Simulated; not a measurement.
# GeH3SCl3: results and run times by method

GeH3SCl3 has 8 atoms, and is taken here as neutral and with spin multiplicity 1. A geometry optimisation at the r²SCAN-D4/def2-SVP level (119 basis functions) took 95 s, on 4 threads of an Intel Xeon Platinum 8259CL (Cascade Lake). Every run below took under five minutes.

Neighbour distances at the start: Ge–Cl 2.14 to 2.15 Å, Ge–S 2.23 Å, S–H 1.35 Å, H–H 0.72 Å. No bond of normal length joins GeHSCl3 and H2, which come within 2.60 Å. Geometry optimisation, run with an electronic-structure code. Settings: def2-SVP (119 functions). r²SCAN-D4 took 95 s on 4 threads of an Intel Xeon Platinum 8259CL (Cascade Lake). Result: energy −3856.79547 hartree, dipole 1.60 D.

Neighbour distances at the start: Ge–Cl 2.13 to 2.14 Å, Ge–S 2.23 Å, S–H 1.34 Å, H–H 0.71 Å. No bond of normal length joins GeHSCl3 and H2, which come within 2.61 Å. Geometry optimisation, computed with an electronic-structure code. Settings: def2-SVP (119 functions). HF took 34 s on 2 threads of an Intel Xeon 6975P-C (Granite Rapids). Result: energy −3852.44858 hartree, dipole 1.64 D.

The r²SCAN-D4 run was launched with `dft run input.yaml --threads 4 --pin off --max-ram 5120MiB --backend cpu --events-out ev --progress --plain --runs-dir out`.

Each time is the wall time of a single run on a shared host, where other jobs can slow it. The program was a development build of December 2026, and later builds may differ in speed. Unless noted, its times include a search for a lower state from other starts. The results hold for the settings shown, and need not be converged.
